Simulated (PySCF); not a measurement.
# C6H9Br at 2 levels of theory: results, times and hardware

C6H9Br (SMILES CC1(Br)CC2CC21) has 16 atoms, and is taken here as neutral and with spin multiplicity 1. An NMR calculation at the PBE0/pcSseg-1 level (188 basis functions) took 21 s in PySCF, on 1 thread of an Arm Neoverse V2. Every run below took under a minute.

Neighbour distances: C–Br 1.98 Å, C–C 1.49 to 1.54 Å, C–H 1.08 to 1.09 Å. NMR calculations, computed with PySCF 2.14.0 (with in-house routines). Settings: density fitting. Hardware for each run: 1 thread of an Arm Neoverse V2.

| Method | Basis | Mean C shielding (ppm) | Mean H shielding (ppm) | HOMO–LUMO gap (eV) | Wall time | Notes |
| --- | --- | --- | --- | --- | --- | --- |
| BHandHLYP | pcseg-1 (156 functions) | 160.5 | 30.45 | 9.77 | 15 s |  |
| PBE0 | pcSseg-1 (188 functions) | 150.4 | 29.99 | 7.47 | 21 s | continuum solvent, tetrahydrofuran |

No ratio is drawn from the two times, since the runs differ in settings.

Each time is the wall time of a single run on a host shared with other jobs, which makes it rough. The results hold for the settings shown, and need not be converged.
